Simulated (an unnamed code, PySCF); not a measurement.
What PBE and CCSDT(Q) cost for BSiH4

BSiH4 has 6 atoms, and is taken here with a charge of +1 and with spin multiplicity 3, which need not be its ground state. A run at the CCSDT(Q)/cc-pVDZ level (52 basis functions) needed 34 s in the unnamed code, on 1 thread of an Intel Xeon 6975P-C (Granite Rapids).

Neighbour distances: B–Si 1.98 Å, Si–H 1.49 Å, B–H 1.19 Å. Single points, run with the unnamed code. Settings: cc-pVDZ (52 functions). Each run used 1 thread of an Intel Xeon 6975P-C (Granite Rapids).

Method            Energy (hartree)  Correlation energy (hartree)  Wall time  Notes
LDA               −314.70132        –                             1.7 s      unrestricted
PBE               −316.00390        –                             4.0 s      unrestricted
r²SCAN            −316.16037        –                             8.0 s      unrestricted
HF                −315.45081        –                             0.78 s     unrestricted
B3LYP             −316.23022        –                             1.5 s      unrestricted
PBE0              −316.03899        –                             1.7 s      unrestricted
ωB97M-V           −316.14146        –                             5.5 s      unrestricted
B2PLYP            −316.03337        –                             2.2 s      6 frozen orbitals; unrestricted
MP2               −315.59119        −0.14038                      1.4 s      6 frozen orbitals; unrestricted; also forces
RPA@PBE           −315.76994        −0.35605                      6.0 s      6 frozen orbitals; unrestricted
SC-NEVPT2(10,10)  −315.59723        –                             37 s       frozen core; restricted open-shell
CCSD(T)           −315.63932        −0.18851                      7.5 s      6 frozen orbitals; unrestricted
CCSDT(Q)          −315.64105        −0.19024                      34 s       6 frozen orbitals; unrestricted

No ratio to PBE is drawn for the higher levels, because of different settings or searches for a lower state. CCSDT(Q) lies 1.73 millihartree below CCSD(T).

Another geometry was used too. Neighbour distances: B–Si 1.98 Å, Si–H 1.50 Å, B–H 1.20 Å. Single points, run with PySCF 2.14.0 (with in-house routines). Settings: ma-def2-TZVP (100 functions); unrestricted. Each one ran with 1 thread of an Arm Neoverse V1.

Method        Energy (hartree)  Correlation energy (hartree)  Notes
HF            −315.47317        –                             density fitting
B3LYP-D3(BJ)  −316.26075        –                             density fitting
MP2           −315.63498        −0.16179                      6 frozen orbitals
CCSD(T)       −315.68517        −0.21198                      6 frozen orbitals

No ratio to HF is drawn for B3LYP-D3(BJ), MP2 or CCSD(T), because of different settings or a very short run. MP2 gives 76 % of the correlation energy of CCSD(T). The T1 diagnostic reaches 0.050, so coupled cluster is less dependable here than usual.

The CCSDT(Q)/cc-pVDZ run was launched with:
    dft run in.yaml --threads 1 --pin off --events-out ev --progress --plain --max-ram 2393MiB

Times are wall-clock times, each measured once on a host shared with other jobs, which makes it rough. The times of the unnamed code are those of a development build of December 2026. Unless noted, its times include a search for a lower state from other starts. The results hold for the settings shown, and need not be converged.
